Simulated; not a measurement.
# Si3H8S at 4 levels of theory: results, times and hardware

Si3H8S (SMILES [SiH3][SiH2][SiH2]S) has 12 atoms, and is taken here as neutral and with spin multiplicity 1. A run at the CCSD(T)/def2-SVP level (112 basis functions) needed 3.9 s, on 2 threads of an Intel Xeon 6975P-C (Granite Rapids).

Neighbour distances: Si–S 2.16 Å, Si–Si 2.35 Å, S–H 1.35 Å, Si–H 1.49 to 1.50 Å. Single points, run with an electronic-structure code. Hardware for each run: 2 threads of an Intel Xeon 6975P-C (Granite Rapids).
- PBE0 (def2-TZVPD, 247 functions; also forces): 6.6 s; energy −1271.02846 hartree, HOMO–LUMO gap 6.53 eV, dipole 1.09 D
- MP2 (def2-TZVPP, 280 functions; 20 frozen orbitals): 4.8 s; energy −1269.61162 hartree, correlation energy −0.55990 hartree
- CCSD(T) (def2-SVP, 112 functions; 20 frozen orbitals): 3.9 s; energy −1269.13397 hartree, correlation energy −0.53063 hartree

No ratio to PBE0/def2-TZVPD is drawn for MP2/def2-TZVPP or CCSD(T)/def2-SVP, since the runs differ in settings.

Another geometry was used too. Neighbour distances: Si–S 2.17 Å, Si–Si 2.32 Å, S–H 1.32 Å, Si–H 1.46 to 1.47 Å. Single point, computed with an electronic-structure code. Settings: def2-SVP (112 functions); no search from other starts. r²SCAN-D4 took 1.1 s on 2 threads of an Intel Xeon 6975P-C (Granite Rapids). Result: energy −1270.98311 hartree, HOMO–LUMO gap 5.01 eV.

The CCSD(T)/def2-SVP run was launched with `dft run input.yaml --threads 2 --pin off --max-ram 4350MiB --events-out events.jsonl --progress --plain --runs-dir runs`.

Each time is the wall time of a single run on a host shared with other jobs, which makes it rough. The times of the program are those of a development build of December 2026. Unless noted, its times include a search for a lower state from other starts. The results hold for the settings shown, and need not be converged.
